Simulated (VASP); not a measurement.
# How long does r²SCAN take for Na3Li5Cl8?

The system is a crystal of composition Na3Li5Cl8. A relaxation of cell and atoms at the r²SCAN level (16 atoms, 4×4×4 k mesh) took 4.0 h in VASP, with 1 MPI rank on an AMD EPYC (Zen 5).

Starting cell: 16 atoms, space group I4/mmm, edges of 7.515 Å, angles of 60°, 18.75 Å³ per atom. Relaxation of cell and atoms, computed with VASP 6.6.1. Settings: plane waves to 830 eV with PAW (Cl, Li_sv, Na_pv); a 4×4×4 k mesh; no spin polarisation. r²SCAN took 4.0 h with 1 MPI rank on an AMD EPYC (Zen 5). Result: relaxed volume 18.81 Å³/atom, gap 6.67 eV.

The time of r²SCAN includes a first relaxation with PBE, which took 48 min.

Another cell: 16 atoms, space group R-3m, edges of 7.593 Å, angles of 60°, 19.34 Å³ per atom. Single point with forces and stress, computed with VASP 6.6.1. Settings: plane waves to 750 eV with PAW (Cl, Li_sv, Na_pv); a 3×3×3 k mesh; no spin polarisation. PBE took 4.9 min with 1 MPI rank on an Intel Xeon. Result: gap 5.59 eV, pressure 0.0 GPa, largest force 0.006 eV/Å.

Each step of the r²SCAN run was launched with `mpirun -np 1 vasp_std > vasp.out`.

Each time is the wall time of a single run on a host shared with other jobs, which makes it rough. Gaps are read on the k mesh, which can miss the band edges. The results hold for the settings shown, and need not be converged.
